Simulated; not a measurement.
# What r²SCAN and CCSD(T) cost for C4H11BNP

C4H11BNP (SMILES C=CCCNBP) has 18 atoms, and is taken here as neutral and with spin multiplicity 1. A run at the CCSD(T)/def2-SVP level (157 basis functions) finished in 45 s, on 4 threads of an Arm Neoverse V1. Every run below took under a minute.

Neighbour distances include: B–P 1.93 Å, C–N 1.46 Å, C–C 1.34 to 1.54 Å, B–N 1.40 Å. Single points, run with an electronic-structure code. Hardware for each run: 4 threads of an Arm Neoverse V1.

| Method | Basis | Energy (hartree) | Correlation energy (hartree) | Wall time | Notes |
| --- | --- | --- | --- | --- | --- |
| MP2 | def2-TZVPP (382 functions) | −578.99675 | −1.14263 | 14 s | 11 frozen orbitals |
| CCSD(T) | def2-SVP (157 functions) | −578.53188 | −1.05315 | 45 s | 11 frozen orbitals |

No cost ratio is given, since the runs differ in settings.

Another geometry was used too. Neighbour distances include: B–P 1.91 Å, C–N 1.45 Å, C–C 1.32 to 1.54 Å, B–N 1.38 Å. Single point, computed with an electronic-structure code. Settings: def2-SVP (157 functions); no search from other starts. r²SCAN-D4 took 2.5 s on 4 threads of an Arm Neoverse V1. Result: energy −579.55118 hartree.

The CCSD(T)/def2-SVP run was launched with `dft run input.yaml --threads 4 --pin off --max-ram 7830MiB --events-out events.jsonl --progress --plain --runs-dir runs`.

Each time is the wall time of a single run on a shared host, where other jobs can slow it. The times of the program are those of a development build of December 2026. Unless noted, its times include a search for a lower state from other starts. The results hold for the settings shown, and need not be converged.
